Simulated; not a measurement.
# C8H8O: results and run times by method

C8H8O has 17 atoms, and is taken here with a charge of +1 and with spin multiplicity 2. A run at the CCSD(T)/def2-TZVPP level (391 basis functions) needed 5.5 min, on one NVIDIA H100 GPU and 2 threads of an AMD EPYC 7R13 (Zen 3). Every run below took under ten minutes.

Neighbour distances: C–O 1.35 to 1.44 Å, C–C 1.38 to 1.53 Å, C–H 1.08 to 1.10 Å. Single points, run with an electronic-structure code. Settings: unrestricted. Each one ran with one NVIDIA H100 GPU and 2 threads of an AMD EPYC 7R13 (Zen 3).

| Method | Basis | Energy (hartree) | Correlation energy (hartree) | Wall time | Notes |
| --- | --- | --- | --- | --- | --- |
| PBE-D4 | def2-TZVPP (391 functions) | −384.27354 | – | 15 s |  |
| r²SCAN-D4 | def2-TZVPP (391 functions) | −384.52685 | – | 14 s |  |
| B3LYP-D4 | def2-TZVPP (391 functions) | −384.76690 | – | 9.5 s |  |
| PBE0-D4 | def2-TZVPP (391 functions) | −384.29954 | – | 12 s |  |
| ωB97M-V | def2-TZVPP (391 functions) | −384.58391 | – | 23 s |  |
| B2PLYP | def2-TZVPP (391 functions) | −384.40686 | – | 16 s | 9 frozen orbitals |
| MP2 | def2-QZVPP (753 functions) | −383.88832 | −1.52624 | 20 s | 9 frozen orbitals |
| CCSD(T) | def2-TZVPP (391 functions) | −383.91111 | −1.56508 | 5.5 min | 9 frozen orbitals |

No ratio to PBE-D4/def2-TZVPP is drawn for the higher levels, because of different settings or searches for a lower state. ⟨S²⟩ of the unrestricted determinant reaches 1.05, against 0.75 for a pure spin state.

The CCSD(T)/def2-TZVPP run was launched with `dft run in.yaml --threads 2 --pin off --events-out ev --progress --plain --max-ram 32768MiB --backend cuda --devices 0, --max-vram 18GiB`.

Times are wall-clock times, each measured once on a host shared with other jobs, which makes it rough. Other jobs may have used the GPU too. The program was a development build of December 2026, and later builds may differ in speed. Unless noted, its times include a search for a lower state from other starts. The results hold for the settings shown, and need not be converged.
